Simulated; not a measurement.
What HF and r²SCAN cost for C3H8MgO

C3H8MgO has 13 atoms, and is taken here as neutral and with spin multiplicity 1. A run at the r²SCAN-D4/def2-SVP level (114 basis functions) finished in 7.2 s, on 2 threads of an Intel Xeon at 2.5 GHz (Skylake/Cascade Lake). Every run below took under ten seconds.

Neighbour distances include: Mg–O 2.08 Å, Mg–C 2.61 Å, C–O 1.39 to 1.40 Å, C–C 1.46 to 1.50 Å. Single points, run with an electronic-structure code. Each one ran with 2 threads of an Intel Xeon at 2.5 GHz (Skylake/Cascade Lake).

Method     Basis                     Energy (hartree)  Wall time  Notes
r²SCAN-D4  def2-SVP (114 functions)  −394.00095        7.2 s      no search from other starts
HF         STO-3G (37 functions)     −387.74693        1.1 s

No cost ratio is given, since the runs differ in settings.

The r²SCAN-D4/def2-SVP run was launched with:
    dft run input.yaml --threads 2 --pin off --max-ram 4350MiB --events-out events.jsonl --progress --plain --runs-dir runs

Times are wall-clock times, each measured once on a host shared with other jobs, which makes it rough. The program was a development build of December 2026, and later builds may differ in speed. Unless noted, its times include a search for a lower state from other starts. Results belong to these settings; their convergence is not shown here.
